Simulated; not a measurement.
# AlSnSiH4F: results and run times by method

AlSnSiH4F (SMILES [F][Al+][SnH-][SiH3]) has 8 atoms, and is taken here as neutral and with spin multiplicity 1. A run at the CCSD(T)/def2-SVP level (96 basis functions) finished in 6.9 s, on 1 thread of an Intel Xeon 6975P-C (Granite Rapids).

Neighbour distances include: Sn–Si 2.77 Å, Al–Sn 2.61 Å, Al–F 1.68 Å, Sn–H 1.93 Å. Single points, computed with an electronic-structure code. Settings: core potential. Hardware for each run: 1 thread of an Intel Xeon 6975P-C (Granite Rapids).
- PBE0 (def2-TZVPD, 218 functions; also forces): 9.0 s; energy −848.26952 hartree, HOMO–LUMO gap 4.50 eV, dipole 2.06 D
- MP2 (def2-TZVPP, 221 functions; 15 frozen orbitals): 6.6 s; energy −846.86333 hartree, correlation energy −0.78366 hartree
- CCSD(T) (def2-SVP, 96 functions; 15 frozen orbitals): 6.9 s; energy −846.27219 hartree, correlation energy −0.51786 hartree

No ratio to PBE0/def2-TZVPD is drawn for MP2/def2-TZVPP or CCSD(T)/def2-SVP, since the runs differ in settings.

Another geometry was used too. Neighbour distances include: Sn–Si 2.62 Å, Al–Sn 2.53 Å, Al–F 1.65 Å, Sn–H 1.81 Å. Single point, run with an electronic-structure code. Settings: def2-SVP (96 functions); no search from other starts; core potential. r²SCAN-D4 took 1.6 s on 1 thread of an Intel Xeon 6975P-C (Granite Rapids). Result: energy −848.25163 hartree, HOMO–LUMO gap 3.54 eV.

The CCSD(T)/def2-SVP run was launched with `dft run input.yaml --threads 1 --pin off --max-ram 2610MiB --events-out events.jsonl --progress --plain --runs-dir runs`.

Each time is the wall time of a single run on a host shared with other jobs, which makes it rough. The program was a development build of December 2026, and later builds may differ in speed. Unless noted, its times include a search for a lower state from other starts. Results belong to these settings; their convergence is not shown here.
